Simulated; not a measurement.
# Timings for BaAs2: r²SCAN, HSE06 and more

The system is a crystal of composition BaAs2. A run at the HSE06 level (18 atoms, 4×2×2 k mesh) took 16 min, on 6 threads of an Arm Neoverse V2.

Cell: 18 atoms, space group Pc, edges of 6.624, 12.722 and 8.146 Å, angles of 90°, 127.9° and 90°, 30.10 Å³ per atom. Single points with forces, stress, DOS, Bader charges, populations and fields on a grid, run with an electronic-structure code. Settings: no spin polarisation. Each run used 6 threads of an Arm Neoverse V2.
- r²SCAN (plane waves to 500 eV with PAW (an earlier set); 6×2×4 mesh; also bands on a path): 5.1 min; gap 0.62 eV, pressure 0.0 GPa, largest force 0.011 eV/Å
- HSE06 (plane waves to 420 eV with PAW (an earlier set); 4×2×2 mesh; also bands on a path): 16 min; gap 0.91 eV, pressure −0.3 GPa, largest force 0.062 eV/Å
- PBE0 (plane waves to 420 eV with PAW (an earlier set); 4×2×2 mesh): 8.9 min; gap 1.55 eV, pressure −0.3 GPa, largest force 0.069 eV/Å

No ratio to r²SCAN is drawn for HSE06 or PBE0, since the runs differ in settings.

Starting cell: 18 atoms, space group Pc, edges of 6.550, 12.532 and 8.038 Å, angles of 90°, 127.7° and 90°, 28.99 Å³ per atom. Relaxation of cell and atoms, computed with an electronic-structure code. Settings: plane waves to 500 eV with PAW (an earlier set); a 4×2×4 k mesh; no spin polarisation. r²SCAN took 4.5 min on 6 threads of an Arm Neoverse V2. Result: relaxed volume 30.10 Å³/atom, gap 0.62 eV.

The HSE06 run was launched with `dft run input.yaml --threads 6 --pin off --max-ram 14336MiB --backend cpu --events-out ev --progress --plain --runs-dir out`.

Times are wall-clock times, each measured once on a host shared with other jobs, which makes it rough. The program was a development build of December 2026, and later builds may differ in speed. Gaps are read on the k mesh, which can miss the band edges. The results hold for the settings shown, and need not be converged.
